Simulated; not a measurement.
# How long does r²SCAN take for KCNS?

The system is a crystal of composition KCNS. A run at the r²SCAN level (16 atoms, 5×3×5 k mesh) finished in 1.9 min, on 1 thread of an Arm Neoverse V1.

Cell: 16 atoms, space group Pbcm, edges of 6.516, 11.139 and 6.480 Å, angles of 90°, 29.39 Å³ per atom. Single points with forces, stress, populations and field gradients, computed with an electronic-structure code. Settings: a 5×3×5 k mesh; no spin polarisation. Hardware for each run: 1 thread of an Arm Neoverse V1.
- PBE (plane waves to 420 eV with PAW; also fields on a grid): 64 s; gap 4.23 eV, pressure 0.0 GPa, largest force 0.589 eV/Å
- r²SCAN (plane waves to 500 eV with PAW): 1.9 min; gap 4.78 eV, pressure −1.1 GPa, largest force 1.472 eV/Å

No cost ratio is given, since the runs differ in settings. The forces show that the atoms are well away from equilibrium.

Starting cell: 16 atoms, space group Pbcm, edges of 6.660, 6.635 and 7.580 Å, angles of 90°, 20.93 Å³ per atom. Relaxation of cell and atoms, computed with an electronic-structure code. Settings: plane waves to 500 eV with PAW; a 4×4×2 k mesh; no spin polarisation. r²SCAN took 8.7 min on 1 thread of an Intel Xeon at 2.7 GHz. Result: relaxed volume 20.98 Å³/atom, gap 4.52 eV.

The r²SCAN (single point) run was launched with `dft run input.yaml --threads 1 --pin off --max-ram 2560MiB --backend cpu --events-out ev --progress --plain --runs-dir out`.

Each time is the wall time of a single run on a shared host, where other jobs can slow it. The program was a development build of December 2026, and later builds may differ in speed. Gaps are read on the k mesh, which can miss the band edges. Results belong to these settings; their convergence is not shown here.
